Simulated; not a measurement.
# Si2NH8O2F3: results and run times by method

Si2NH8O2F3 has 16 atoms, and is taken here as neutral and with spin multiplicity 1. A run at the CCSD(T)/def2-TZVPP level (382 basis functions) finished in 18 s, on one NVIDIA H100 GPU and 4 threads of an AMD EPYC 7R13 (Zen 3). Every run below took under a minute.

Neighbour distances include: Si–F 1.60 to 1.67 Å, Si–O 1.71 to 1.82 Å, Si–N 1.73 Å, Si–H 1.47 to 1.48 Å. No bond of normal length joins Si2NH6OF3 and H2O, which come within 1.55 Å. The geometry need not be a minimum. Single points, computed with an electronic-structure code.

| Method | Basis | Energy (hartree) | Correlation energy (hartree) | HOMO–LUMO gap (eV) | Wall time | Hardware | Notes |
| --- | --- | --- | --- | --- | --- | --- | --- |
| LDA | def2-TZVPP (382 functions) | −1083.30106 | – | – | 1.6 s | 1 × NVIDIA H100 + 4 threads, AMD EPYC 7R13 (Zen 3) |  |
| PBE-D4 | def2-TZVPP (382 functions) | −1088.25816 | – | – | 2.0 s | 1 × NVIDIA H100 + 4 threads, AMD EPYC 7R13 (Zen 3) |  |
| B97M-V | def2-TZVPP (382 functions) | −1088.75758 | – | – | 2.5 s | 1 × NVIDIA H100 + 4 threads, AMD EPYC 7R13 (Zen 3) |  |
| r²SCAN-D4 | def2-TZVPP (382 functions) | −1088.80157 | – | – | 2.0 s | 1 × NVIDIA H100 + 4 threads, AMD EPYC 7R13 (Zen 3) |  |
| HF | STO-3G (56 functions) | −1071.46386 | – | – | 0.35 s | 4 threads, AMD EPYC 7R13 (Zen 3) |  |
| B3LYP-D4 | def2-TZVPP (382 functions) | −1089.13849 | – | – | 2.4 s | 1 × NVIDIA H100 + 4 threads, AMD EPYC 7R13 (Zen 3) |  |
| PBE0-D4 | def2-TZVPP (382 functions) | −1088.32167 | – | 8.05 | 1.8 s | 1 × NVIDIA H100 + 4 threads, AMD EPYC 7R13 (Zen 3) |  |
| ωB97M-V | def2-TZVPP (382 functions) | −1088.89054 | – | – | 2.5 s | 1 × NVIDIA H100 + 4 threads, AMD EPYC 7R13 (Zen 3) |  |
| PBE-QIDH | def2-TZVPP (382 functions) | −1088.09529 | – | – | 2.7 s | 1 × NVIDIA H100 + 4 threads, AMD EPYC 7R13 (Zen 3) | 16 frozen orbitals |
| MP2 | def2-QZVPP (722 functions) | −1087.48724 | −1.88889 | – | 4.3 s | 1 × NVIDIA H100 + 4 threads, AMD EPYC 7R13 (Zen 3) | 16 frozen orbitals |
| RPA@PBE | def2-TZVPP (382 functions) | −1088.14110 | −2.69681 | – | 4.0 s | 1 × NVIDIA H100 + 4 threads, AMD EPYC 7R13 (Zen 3) | 16 frozen orbitals |
| CCSD(T) | def2-TZVPP (382 functions) | −1087.38486 | −1.82954 | – | 18 s | 1 × NVIDIA H100 + 4 threads, AMD EPYC 7R13 (Zen 3) | 16 frozen orbitals |

No ratio to PBE-D4/def2-TZVPP is drawn for the higher levels, because of different settings or a GPU on a shared host.

The CCSD(T)/def2-TZVPP run was launched with `dft run in.yaml --threads 4 --pin off --events-out ev --progress --plain --max-ram 46080MiB --backend cuda --devices 0, --max-vram 37GiB`.

Each time is the wall time of a single run on a host shared with other jobs, which makes it rough. Other jobs may have used the GPU too. The program was a development build of December 2026, and later builds may differ in speed. Unless noted, its times include a search for a lower state from other starts. Results belong to these settings; their convergence is not shown here.
